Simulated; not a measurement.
# TiSi6: results and run times by method

TiSi6 has 7 atoms, and is taken here as neutral and with spin multiplicity 1. A run at the PBE0-D4/def2-TZVP level (267 basis functions) finished in 14 s, on 4 threads of an Arm Neoverse V2. Every run below took under a minute.

Neighbour distances: Ti–Si 2.48 to 3.29 Å, Si–Si 2.38 to 2.56 Å. Single points, computed with an electronic-structure code. Settings: def2-TZVP (267 functions); no search from other starts. Each run used 4 threads of an Arm Neoverse V2.

| Method | Energy (hartree) | HOMO–LUMO gap (eV) | Wall time | Notes |
| --- | --- | --- | --- | --- |
| PBE-D4 | −2585.40453 | 0.86 | 6.5 s | started from an earlier run |
| r²SCAN-D4 | −2586.26529 | 1.14 | 18 s | started from an earlier run |
| PBE0-D4 | −2585.53073 | 2.59 | 14 s |  |

No ratio to PBE-D4 is drawn for r²SCAN-D4 or PBE0-D4, because of different settings or a start from an earlier run.

The PBE0-D4 run was launched with `dft run in.yaml --threads 4 --pin off --events-out ev --progress --plain --max-ram 4787MiB`.

Times are wall-clock times, each measured once on a shared host, where other jobs can slow it. The times of the program are those of a development build of December 2026. The results hold for the settings shown, and need not be converged.
